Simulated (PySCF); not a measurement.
# CH10OSSi3: results and run times by method

CH10OSSi3 (SMILES CS[SiH]([SiH3])O[SiH3]) has 16 atoms, and is taken here as neutral and with spin multiplicity 1. A TDDFT calculation at the PBE0/def2-SVPD level (222 basis functions) finished in 35 s in PySCF, on 1 thread of an Arm Neoverse V1.

Neighbour distances include: Si–S 2.16 Å, Si–Si 2.30 Å, C–S 1.82 Å, Si–O 1.62 to 1.63 Å. TDDFT calculations with polarisability, computed with PySCF 2.14.0 (with in-house routines). Settings: density fitting. Each one ran with 1 thread of an Arm Neoverse V1.

| Method | Basis | Lowest singlet excitation (eV) | HOMO–LUMO gap (eV) | Wall time | Notes |
| --- | --- | --- | --- | --- | --- |
| LC-ωPBE | 6-31G* (120 functions) | 6.18 | 11.40 | 17 s | 3 singlets and 5 triplets; continuum solvent, tetrahydrofuran |
| PBE0 | def2-SVPD (222 functions) | 5.04 | 6.18 | 35 s | 6 singlets and 2 triplets |

No ratio is drawn from the two times, since the runs differ in settings.

Each time is the wall time of a single run on a host shared with other jobs, which makes it rough. Results belong to these settings; their convergence is not shown here.
